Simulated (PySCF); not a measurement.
# Timings for C8H7O2S: M06-2X and PBE0

C8H7O2S (SMILES C=CC=c1ccc(=C([O-])O)s1) has 18 atoms, and is taken here with a charge of −1 and with spin multiplicity 1. A run at the PBE0-D3(BJ)/ma-def2-SVP level (237 basis functions) took 63 s in PySCF, on 1 thread of an Intel Xeon at 2.5 GHz. Every run below took under five minutes.

Neighbour distances include: C–S 1.78 to 1.79 Å, C–O 1.24 to 1.40 Å, C–C 1.36 to 1.43 Å, O–H 0.97 Å. Single points, computed with PySCF 2.14.0 (with in-house routines). Settings: ma-def2-SVP (237 functions); density fitting. Each one ran with 1 thread of an Intel Xeon at 2.5 GHz.

| Method | Energy (hartree) | HOMO–LUMO gap (eV) | Wall time | Notes |
| --- | --- | --- | --- | --- |
| M06-2X | −857.08523 | 4.60 | 1.7 min |  |
| PBE0-D3(BJ) | −856.73984 | 3.21 | 63 s | continuum solvent, dimethylsulfoxide |

No ratio is drawn from the two times, since the runs differ in settings.

Times are wall-clock times, each measured once on a shared host, where other jobs can slow it. The results hold for the settings shown, and need not be converged.
